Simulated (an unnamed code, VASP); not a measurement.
# How long does r²SCAN take for Ni3Si6?

The system is a slab of composition Ni3Si6. A relaxation of the atoms at the r²SCAN level (9 atoms, 12×12×1 k mesh) needed 2.5 min in the unnamed code, on 4 threads of an Arm Neoverse N1.

Starting cell: 9 atoms, edges of 3.811, 3.811 and 21.778 Å, angles of 90°, 90° and 120°. Relaxation of the atoms, run with the unnamed code. Further output: fields on a grid. Settings: plane waves to 500 eV with PAW (an earlier set); a 12×12×1 k mesh; no spin polarisation. r²SCAN took 2.5 min on 4 threads of an Arm Neoverse N1. Result: no gap.

Another structure of this composition, at the start: 9 atoms, edges of 3.811, 3.811 and 21.780 Å, angles of 90°, 90° and 120°. Relaxation of the atoms, run with VASP 6.6.1. Settings: plane waves to 520 eV with PAW (Ni, Si); a 12×12×1 k mesh; no spin polarisation; PBE. Result: no gap.

The r²SCAN run was launched with `dft run input.yaml --threads 4 --pin off --max-ram 10240MiB --backend cpu --events-out ev --progress --plain --runs-dir out`.

Times are wall-clock times, each measured once on a shared host, where other jobs can slow it. The times of the unnamed code are those of a development build of December 2026. Results belong to these settings; their convergence is not shown here.
